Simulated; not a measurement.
# AlH4O at 6 levels of theory: results, times and hardware

AlH4O has 6 atoms, and is taken here with a charge of +1 and with spin multiplicity 1. A run at the CCSD(T)/def2-TZVPP level (129 basis functions) took 2.6 s, on 2 threads of an Arm Neoverse V2.

Neighbour distances: Al–O 1.88 Å, Al–H 1.55 Å, O–H 0.97 Å. Single points, run with an electronic-structure code. Settings: def2-TZVPP (129 functions). Each one ran with 2 threads of an Arm Neoverse V2.
- PBE-D4: 0.85 s; energy −319.62166 hartree
- r²SCAN-D4: 2.0 s; energy −319.77980 hartree
- B3LYP-D4: 1.2 s; energy −319.88012 hartree
- PBE0-D4: 1.1 s; energy −319.64951 hartree, HOMO–LUMO gap 7.89 eV
- ωB97M-V: 3.6 s; energy −319.79834 hartree
- CCSD(T) (6 frozen orbitals): 2.6 s; energy −319.28502 hartree, correlation energy −0.35382 hartree

At the same numerical settings on the same kind of machine, ωB97M-V took about 1.8 times as long as r²SCAN-D4, and CCSD(T) about 1.3 times.

The CCSD(T) run was launched with `dft run in.yaml --threads 2 --pin off --events-out ev --progress --plain --max-ram 4352MiB`.

Each time is the wall time of a single run on a shared host, where other jobs can slow it. The program was a development build of December 2026, and later builds may differ in speed. Unless noted, its times include a search for a lower state from other starts. Results belong to these settings; their convergence is not shown here.
